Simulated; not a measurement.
# C4H12Ge at 2 levels of theory: results, times and hardware

C4H12Ge (SMILES C[C](C)(C)[GeH3]) has 17 atoms, and is taken here as neutral and with spin multiplicity 3, which need not be its ground state. A run at the B3LYP/cc-pVDZ level (143 basis functions) finished in 31 s, on 8 threads of an AMD EPYC.

Neighbour distances: Ge–C 1.98 Å, C–C 1.52 Å, Ge–H 1.54 Å, C–H 1.09 to 1.10 Å. Single points with forces, run with an electronic-structure code. Settings: cc-pVDZ (143 functions). Hardware for each run: 8 threads of an AMD EPYC.
- B3LYP (restricted open-shell): 31 s; energy −2236.40441 hartree, dipole 4.05 D
- ωB97M-V (unrestricted): 28 s; energy −2236.11418 hartree, dipole 4.66 D

No ratio is drawn from the two times, since the runs differ in settings.

The B3LYP run was launched with `dft run in.yaml --threads 8 --pin off --events-out ev --progress --plain --max-ram 20889MiB`.

Times are wall-clock times, each measured once on a host shared with other jobs, which makes it rough. The times of the program are those of a development build of December 2026. Unless noted, its times include a search for a lower state from other starts. Results belong to these settings; their convergence is not shown here.
